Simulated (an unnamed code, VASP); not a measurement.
# How long does HSE06 take for In7AlN8?

The system is an interface cell of composition In7AlN8. A run at the HSE06 level (16 atoms, 4×4×1 k mesh) finished in 45 s in the unnamed code, on one NVIDIA GB300 GPU and 8 threads of an Arm Neoverse V2.

Cell: 16 atoms, edges of 3.114, 3.114 and 24.293 Å, angles of 90°, 90° and 120°. Single point with forces, populations and analysis of states, computed with the unnamed code. Settings: plane waves to 420 eV with PAW; a 4×4×1 k mesh; no spin polarisation. HSE06 took 45 s on one NVIDIA GB300 GPU and 8 threads of an Arm Neoverse V2. Result: gap 0.02 eV, largest force 0.201 eV/Å.

The cell is the same as above. Single point with forces and stress, computed with VASP 6.6.1. Settings: plane waves to 520 eV with PAW (Al, In_d, N); a 6×6×1 k mesh; no spin polarisation; PBEsol. Result: no gap, largest force 0.035 eV/Å.

The HSE06 run was launched with `dft run in.yaml --threads 8 --pin off --max-ram 118750MiB --runs-dir r --events-out ev --progress --plain --backend cuda --devices 0,`.

Each time is the wall time of a single run on a host shared with other jobs, which makes it rough. Other jobs may have used the GPU too. The unnamed code was a development build of December 2026, and later builds may differ in speed. Gaps lie between the cell's highest filled and lowest empty level on the k mesh. Results belong to these settings; their convergence is not shown here.
